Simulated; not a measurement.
# Nb31 at 3 levels of theory: results, times and hardware

The system is a supercell of composition Nb31. A run at the r²SCAN level (31 atoms, 2×2×2 k mesh) needed 12 s, on 8 threads of an Intel Xeon 6975P-C (Granite Rapids). Every run below took under a minute.

Cell: 31 atoms, edges of 9.358 Å, angles of 60°, 18.69 Å³ per atom. Single points with forces, computed with an electronic-structure code. Settings: a 2×2×2 k mesh; no spin polarisation. Each run used 8 threads of an Intel Xeon 6975P-C (Granite Rapids).
- LDA (plane waves to 420 eV with PAW (an earlier set)): 5.6 s; no gap, largest force 0.125 eV/Å
- PBEsol (plane waves to 420 eV with PAW (an earlier set)): 5.8 s; no gap, largest force 0.069 eV/Å
- r²SCAN (plane waves to 500 eV with PAW (an earlier set)): 12 s; no gap, largest force 0.061 eV/Å

No ratio to LDA is drawn for r²SCAN, since the runs differ in settings.

The r²SCAN run was launched with `dft run input.yaml --threads 8 --pin off --max-ram 18841MiB --backend cpu --events-out ev --progress --plain --runs-dir out`.

Each time is the wall time of a single run on a shared host, where other jobs can slow it. The program was a development build of December 2026, and later builds may differ in speed. The results hold for the settings shown, and need not be converged.
